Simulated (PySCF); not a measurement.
# The cost of calculations on C5H8GeNO2

C5H8GeNO2 (SMILES C=CC1[O][GeH3-][O]C1C#N) has 17 atoms, and is taken here with a charge of −1 and with spin multiplicity 1. An NMR calculation at the PBE0/pcSseg-1 level (217 basis functions) finished in 37 s in PySCF, on 1 thread of an Arm Neoverse V1. Every run below took under a minute.

Neighbour distances include: Ge–O 1.89 to 2.04 Å, C–O 1.35 to 1.38 Å, C–N 1.16 Å, C–C 1.34 to 1.57 Å. NMR calculation, run with PySCF 2.14.0 (with in-house routines). Settings: pcSseg-1 (217 functions); density fitting. PBE0 took 37 s on 1 thread of an Arm Neoverse V1. Result: mean C shielding 73.0 ppm, mean H shielding 26.55 ppm, HOMO–LUMO gap 6.12 eV.

The geometry is the same as above. Single point, run with PySCF 2.14.0 (with in-house routines). Settings: ma-def2-SVP (220 functions); density fitting; continuum solvent, diethylether. ωB97X-D3(BJ) took 20 s on 1 thread of an Arm Neoverse V1. Result: energy −2477.17487 hartree, HOMO–LUMO gap 10.26 eV.

Each time is the wall time of a single run on a host shared with other jobs, which makes it rough. The results hold for the settings shown, and need not be converged.
